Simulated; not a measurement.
# The cost of calculations on Si5O5

Si5O5 has 10 atoms, and is taken here with a charge of +1 and with spin multiplicity 2. A run at the PBE0-D4/def2-TZVP level (340 basis functions) finished in 35 s, on 4 threads of an Arm Neoverse V2, building on an earlier run. Every run below took under a minute.

Neighbour distances: Si–Si 2.34 Å, Si–O 1.56 to 1.75 Å. Single points, computed with an electronic-structure code. Settings: def2-TZVP (340 functions); unrestricted; no search from other starts; started from an earlier run. Each run used 4 threads of an Arm Neoverse V2.
- PBE-D4 (also forces): 13 s; energy −1822.77391 hartree
- r²SCAN-D4: 28 s; energy −1823.56315 hartree
- PBE0-D4: 35 s; energy −1822.87501 hartree

No ratio to PBE-D4 is drawn for r²SCAN-D4 or PBE0-D4, since the runs differ in settings.

The PBE0-D4 run was launched with `dft run in.yaml --threads 4 --pin off --events-out ev --progress --plain --max-ram 6963MiB`.

Times are wall-clock times, each measured once on a host shared with other jobs, which makes it rough. The program was a development build of December 2026, and later builds may differ in speed. Results belong to these settings; their convergence is not shown here.
